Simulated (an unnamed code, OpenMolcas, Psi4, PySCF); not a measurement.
# CCl2GaN at 15 levels of theory: results, times and hardware

CCl2GaN (SMILES N#[C][Ga]([Cl])[Cl]) has 5 atoms, and is taken here as neutral and with spin multiplicity 1. A run at the CCSD(T)/cc-pVDZ level (91 basis functions) took 27 s in the unnamed code, on 1 thread of an Arm Neoverse V2. Every run below took under five minutes.

Neighbour distances: Ga–Cl 2.11 Å, Ga–C 1.92 Å, C–N 1.15 Å. Single points, run with the unnamed code. Settings: cc-pVDZ (91 functions). Each one ran with 1 thread of an Arm Neoverse V2.

| Method | Energy (hartree) | Correlation energy (hartree) | HOMO–LUMO gap (eV) | Wall time | Notes |
| --- | --- | --- | --- | --- | --- |
| BLYP | −2938.22624 | – | 4.93 | 8.7 s |  |
| PBE | −2937.40926 | – | 5.01 | 8.7 s |  |
| r²SCAN | −2938.06734 | – | 5.56 | 22 s |  |
| HF | −2934.67114 | – | 13.65 | 5.1 s |  |
| B3LYP | −2938.26341 | – | 6.70 | 11 s |  |
| HSE06 | −2937.50764 | – | 6.46 | 13 s |  |
| ωB97M-V | −2938.02946 | – | 11.38 | 87 s |  |
| B2PLYP | −2937.41143 | – | – | 18 s | 21 frozen orbitals |
| MP2 | −2935.28396 | −0.61282 | – | 6.0 s | 21 frozen orbitals |
| RPA@PBE | −2935.57394 | −0.95511 | – | 15 s | 21 frozen orbitals |
| CCSD(T) | −2935.33489 | −0.66374 | – | 27 s | 21 frozen orbitals |

On like hardware and at like settings, ωB97M-V took about 10 times as long as BLYP, B2PLYP about 2.0 times and MP2 about 0.69 times. A ratio under one can come from fewer iterations or a quieter host. No ratio to BLYP is drawn for HSE06, RPA@PBE or CCSD(T), because of different settings or possibly different loads on the hosts. MP2 gives 92 % of the correlation energy of CCSD(T).

The geometry is the same as above. Single points, computed with Psi4 1.11. Settings: cc-pVDZ (91 functions).

| Method | Energy (hartree) | Correlation energy (hartree) | HOMO–LUMO gap (eV) | Dipole (D) | Hardware | Notes |
| --- | --- | --- | --- | --- | --- | --- |
| PBE | −2937.40926 | – | 5.01 | 1.76 | 1 thread, Intel Xeon 6975P-C (Granite Rapids) | also forces |
| r²SCAN | −2938.06714 | – | 5.56 | 1.77 | 1 thread, Intel Xeon 6975P-C (Granite Rapids) |  |
| HF | −2934.67114 | – | 13.65 | 1.80 | 1 thread, Intel Xeon 6975P-C (Granite Rapids) | also forces |
| HSE06 | −2937.56912 | – | 6.43 | 1.78 | 1 thread, Intel Xeon 6975P-C (Granite Rapids) |  |
| DSD-PBEP86 | −2936.45972 | – | – | – | 1 thread, Intel Xeon Platinum 8259CL (Cascade Lake) | 21 frozen orbitals; density fitting for correlation |
| MP2 | −2935.28396 | −0.61282 | – | – | 1 thread, Intel Xeon 6975P-C (Granite Rapids) | 21 frozen orbitals |
| MP3 | −2935.30531 | −0.63416 | – | – | 1 thread, Intel Xeon Platinum 8259CL (Cascade Lake) | 21 frozen orbitals |
| CCSD(T) | −2935.33489 | −0.66374 | – | – | 1 thread, Intel Xeon 6975P-C (Granite Rapids) | 21 frozen orbitals |

No ratio to PBE is drawn for the higher levels, since the runs differ in hardware or settings. MP2 gives 92 % of the correlation energy of CCSD(T).

The geometry is the same as above. Single points, computed with OpenMolcas 26.06. Settings: cc-pVDZ (91 functions). Each one ran with 1 thread of an Intel Xeon Platinum 8259CL (Cascade Lake).

| Method | Energy (hartree) | Correlation energy (hartree) | HOMO–LUMO gap (eV) | Dipole (D) | Notes |
| --- | --- | --- | --- | --- | --- |
| PBE | −2937.40926 | – | 5.01 | 1.76 | also forces |
| r²SCAN | −2938.06721 | – | 5.56 | 1.77 | also forces |
| HF | −2934.67114 | – | 13.65 | 1.80 | also forces |
| PBE0 | −2937.52754 | – | 7.24 | 1.77 | also forces |
| B2PLYP | −2937.41143 | – | – | – | 21 frozen orbitals |
| MP2 | −2935.28396 | −0.61282 | – | – | 21 frozen orbitals |
| CCSD(T) | −2935.33489 | −0.66374 | – | – | 21 frozen orbitals |

MP2 gives 92 % of the correlation energy of CCSD(T).

The geometry is the same as above. Single points, run with PySCF 2.14.0.

| Method | Basis | Energy (hartree) | Correlation energy (hartree) | HOMO–LUMO gap (eV) | Dipole (D) | Hardware | Notes |
| --- | --- | --- | --- | --- | --- | --- | --- |
| SVWN5 | pcseg-1 (91 functions) | −2931.21181 | – | 4.87 | 1.94 | 1 thread, Intel Xeon at 2.7 GHz | also forces |
| HF | def2-SVP (96 functions) | −2934.07756 | – | 13.67 | 1.91 | 1 thread, Intel Xeon at 2.7 GHz | also forces |
| PBE0 | def2-SVP (96 functions) | −2936.94038 | – | 7.24 | 1.89 | 1 thread, Intel Xeon at 2.7 GHz | also forces |
| MP2 | def2-SVP (96 functions) | −2934.81526 | −0.73770 | – | – | 1 thread, Arm Neoverse V1 | 21 frozen orbitals |

The CCSD(T)/cc-pVDZ (unnamed code) run was launched with `dft run in.yaml --threads 1 --pin off --max-ram 3480MiB --events-out events.jsonl --progress --plain --runs-dir runs`.

Each time is the wall time of a single run on a host shared with other jobs, which makes it rough. The unnamed code was a development build of December 2026, and later builds may differ in speed. Unless noted, its times include a search for a lower state from other starts. Results belong to these settings; their convergence is not shown here.
